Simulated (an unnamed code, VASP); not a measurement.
W16NSe31: PBEsol and HSE06

The system is a slab of composition W16NSe31. A run at the HSE06 level (48 atoms, 1×1×1 k mesh) took 2.0 min in the unnamed code, on one NVIDIA GB200 GPU and 8 threads of an Arm Neoverse V2.

Cell: 48 atoms, edges of 13.081, 13.081 and 18.000 Å, angles of 90°, 90° and 120°. Single point with forces, populations and analysis of states, run with the unnamed code. Settings: plane waves to 420 eV with PAW; a 1×1×1 k mesh; spin-polarised. HSE06 took 2.0 min on one NVIDIA GB200 GPU and 8 threads of an Arm Neoverse V2. Result: gap 0.65 eV, largest force 0.161 eV/Å, net moment 1.00 μB.

The cell is the same as above. Single point with forces, stress and populations, run with VASP 6.6.1. Settings: plane waves to 520 eV with PAW (N, Se, W_sv); a 1×1×1 k mesh; spin-polarised. PBEsol result: largest force 0.116 eV/Å.

A busy host probably lengthened the run of PBEsol.

The HSE06 run was launched with:
    dft run in.yaml --threads 8 --pin off --max-ram 118750MiB --runs-dir r --events-out ev --progress --plain --backend cuda --devices 0, --max-vram 170GiB

Each time is the wall time of a single run on a shared host, where other jobs can slow it. Other jobs may have used the GPU too. The unnamed code was a development build of December 2026, and later builds may differ in speed. With spin, its times can include a search for a lower state. Gaps lie between the cell's highest filled and lowest empty level on the k mesh. Results belong to these settings; their convergence is not shown here.
